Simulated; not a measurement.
Mo23Se48: results and run times by method

The system is a supercell of composition Mo23Se48 with a charge of −2 per cell. A run at the HSE06 level (71 atoms, 1×1×1 shifted k mesh) needed 3.2 min, on one NVIDIA H100 GPU and 4 threads of an AMD EPYC 7R13 (Zen 3), building on an earlier run.

Cell: 71 atoms, edges of 11.252, 11.252 and 12.743 Å, angles of 90°, 90° and 120°, 19.68 Å³ per atom. Single points with forces, computed with an electronic-structure code. Settings: spin-polarised; total moment held. Each run used one NVIDIA H100 GPU and 4 threads of an AMD EPYC 7R13 (Zen 3).

Method  Basis                         k mesh         Gap (eV)  Largest force (eV/Å)  Net moment (μB)  Wall time  Notes
PBE     PAW (an earlier set), 420 eV  2×2×2 shifted  0.14      0.183                 2.00             47 s       started from an earlier run; also populations, field gradients and analysis of states
r²SCAN  PAW (an earlier set), 500 eV  1×1×1 shifted  0.31      0.311                 2.00             15 s
HSE06   PAW (an earlier set), 420 eV  1×1×1 shifted  –         0.611                 –                3.2 min    started from an earlier run; also populations, field gradients and analysis of states

No ratio to PBE is drawn for r²SCAN or HSE06, since the runs differ in settings. At one k point in this cell, the results of HSE06 may be off.

Each time is the wall time of a single run on a host shared with other jobs, which makes it rough. Other jobs may have used the GPU too. The program was a development build of December 2026, and later builds may differ in speed. With spin, its times can include a search for a lower state. Gaps lie between the cell's highest filled and lowest empty level on the k mesh. Results belong to these settings; their convergence is not shown here.
